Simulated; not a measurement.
C4H8B2Cl2 at 3 levels of theory: results, times and hardware

C4H8B2Cl2 (SMILES CC[C-]1[BH2-][Cl+]B(Cl)[CH+]1) has 16 atoms, and is taken here as neutral and with spin multiplicity 1. A run at the CCSD(T)/def2-SVP level (160 basis functions) took 50 s, on 4 threads of an Arm Neoverse V1. Every run below took under a minute.

Neighbour distances include: B–Cl 1.75 to 2.09 Å, C–C 1.38 to 1.54 Å, B–C 1.51 to 1.58 Å, C–H 1.10 to 1.11 Å. Single points, computed with an electronic-structure code. Each one ran with 4 threads of an Arm Neoverse V1.

Method   Basis                       Energy (hartree)  Correlation energy (hartree)  Wall time  Notes
MP2      def2-TZVPP (382 functions)  −1125.90264       −1.25236                      13 s       16 frozen orbitals
CCSD(T)  def2-SVP (160 functions)    −1125.22705       −1.10813                      50 s       16 frozen orbitals

No ratio is drawn from the two times, since the runs differ in settings.

Another geometry was used too. Neighbour distances include: B–Cl 1.71 to 1.93 Å, C–C 1.36 to 1.53 Å, B–C 1.50 to 1.59 Å, C–H 1.08 to 1.09 Å. Single point, computed with an electronic-structure code. Settings: def2-SVP (160 functions); no search from other starts. r²SCAN-D4 took 2.5 s on 4 threads of an Arm Neoverse V1. Result: energy −1126.77580 hartree.

The CCSD(T)/def2-SVP run was launched with:
    dft run input.yaml --threads 4 --pin off --max-ram 7830MiB --events-out events.jsonl --progress --plain --runs-dir runs

Each time is the wall time of a single run on a shared host, where other jobs can slow it. The times of the program are those of a development build of December 2026. Unless noted, its times include a search for a lower state from other starts. Results belong to these settings; their convergence is not shown here.
